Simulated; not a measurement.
# What PBE and CCSD(T) cost for Bi2H4O5

Bi2H4O5 has 11 atoms, and is taken here as neutral and with spin multiplicity 1. A run at the CCSD(T)/def2-SVP level (142 basis functions) needed 81 s, on 4 threads of an Arm Neoverse V1, building on an earlier run. Every run below took under five minutes.

Neighbour distances: Bi–Bi 3.28 Å, Bi–O 2.13 to 2.19 Å, O–H 0.98 Å. Single points, run with an electronic-structure code. Settings: no search from other starts; core potential; started from an earlier run. Each one ran with 4 threads of an Arm Neoverse V1.

| Method | Basis | Energy (hartree) | Correlation energy (hartree) | HOMO–LUMO gap (eV) | Dipole (D) | Wall time | Notes |
| --- | --- | --- | --- | --- | --- | --- | --- |
| PBE-D4 | def2-TZVP (279 functions) | −807.77903 | – | 3.73 | – | 4.2 s |  |
| r²SCAN-D4 | def2-TZVP (279 functions) | −808.11112 | – | 4.22 | 0.42 | 9.5 s | also forces |
| CAM-B3LYP-D4 | def2-TZVP (279 functions) | −807.91057 | – | 8.07 | – | 8.5 s |  |
| LC-ωPBE | def2-TZVP (279 functions) | −807.90744 | – | 10.45 | – | 6.0 s |  |
| PBE0-D4 | def2-TZVP (279 functions) | −807.68149 | – | 5.85 | – | 8.5 s |  |
| MP2 | def2-TZVP (279 functions) | −806.08038 | −2.11971 | – | – | 11 s | 13 frozen orbitals |
| RPA@PBE | def2-TZVP (279 functions) | −806.76899 | −2.94268 | – | – | 16 s | 13 frozen orbitals |
| CCSD(T) | def2-SVP (142 functions) | −804.70970 | −1.26617 | – | – | 81 s | 13 frozen orbitals |

No ratio to PBE-D4/def2-TZVP is drawn for the higher levels, because of different settings or a start from an earlier run.

The CCSD(T)/def2-SVP run was launched with `dft run in.yaml --threads 4 --pin off --events-out ev --progress --plain --max-ram 4787MiB`.

Each time is the wall time of a single run on a shared host, where other jobs can slow it. The program was a development build of December 2026, and later builds may differ in speed. The results hold for the settings shown, and need not be converged.
